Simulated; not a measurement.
# How long does PBE0 take for Nb3H13O14?

Nb3H13O14 has 30 atoms, and is taken here with a charge of +1 and with spin multiplicity 2. A run at the PBE0-D4/def2-TZVP level (632 basis functions) needed 39 s, on one NVIDIA H100 GPU and 2 threads of an AMD EPYC 7R13 (Zen 3). Every run below took under a minute.

Neighbour distances: Nb–Nb 3.26 to 4.08 Å, Nb–O 1.87 to 2.23 Å, O–H 0.96 to 0.99 Å. Single points, computed with an electronic-structure code. Settings: def2-TZVP (632 functions); unrestricted; no search from other starts; density fitting; core potential. Each one ran with one NVIDIA H100 GPU and 2 threads of an AMD EPYC 7R13 (Zen 3).
- BLYP-D4 (started from an earlier run): 23 s; energy −1232.74446 hartree
- PBE-D4 (started from an earlier run): 20 s; energy −1231.90260 hartree
- PBE0-D4: 39 s; energy −1231.68286 hartree

No ratio to PBE-D4 is drawn for PBE0-D4, since the runs differ in settings. A busy host probably lengthened the runs of BLYP-D4, PBE-D4 and PBE0-D4.

The PBE0-D4 run was launched with `dft run in.yaml --threads 2 --pin off --events-out ev --progress --plain --max-ram 32768MiB --backend cuda --devices 0, --max-vram 18GiB`.

Times are wall-clock times, each measured once on a host shared with other jobs, which makes it rough. Other jobs may have used the GPU too. The program was a development build of December 2026, and later builds may differ in speed. Results belong to these settings; their convergence is not shown here.
